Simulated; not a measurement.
# Mg15SiO16: results and run times by method

The system is a supercell of composition Mg15SiO16. A run at the HSE06 level (32 atoms, 1×1×1 shifted k mesh) needed 16 s, on 8 threads of an Arm Neoverse V2, building on an earlier run. Every run below took under a minute.

Cell: 32 atoms, edges of 7.369 Å, angles of 109.5°, 9.63 Å³ per atom. Single points with forces, computed with an electronic-structure code. Settings: a 1×1×1 shifted k mesh; no spin polarisation. Hardware for each run: 8 threads of an Arm Neoverse V2.

| Method | Basis | Gap (eV) | Largest force (eV/Å) | Wall time | Notes |
| --- | --- | --- | --- | --- | --- |
| LDA | PAW (an earlier set), 420 eV | 2.96 | 0.168 | 2.5 s |  |
| PBE | PAW (an earlier set), 550 eV | 3.05 | 0.009 | 3.3 s |  |
| r²SCAN | PAW (an earlier set), 500 eV | 3.49 | 0.497 | 4.4 s |  |
| HSE06 | PAW (an earlier set), 420 eV | 4.25 | 0.564 | 16 s | started from an earlier run; also populations and analysis of states |

No ratio to PBE is drawn for r²SCAN or HSE06, since the runs differ in settings. The gap is 1.29 eV wider with HSE06 than with LDA.

The HSE06 run was launched with `dft run input.yaml --threads 8 --pin off --max-ram 19783MiB --backend cpu --events-out ev --progress --plain --runs-dir out`.

Times are wall-clock times, each measured once on a shared host, where other jobs can slow it. The times of the program are those of a development build of December 2026. Gaps lie between the cell's highest filled and lowest empty level on the k mesh. The 1×1×1 mesh is coarse, and a denser one would cost more. Results belong to these settings; their convergence is not shown here.
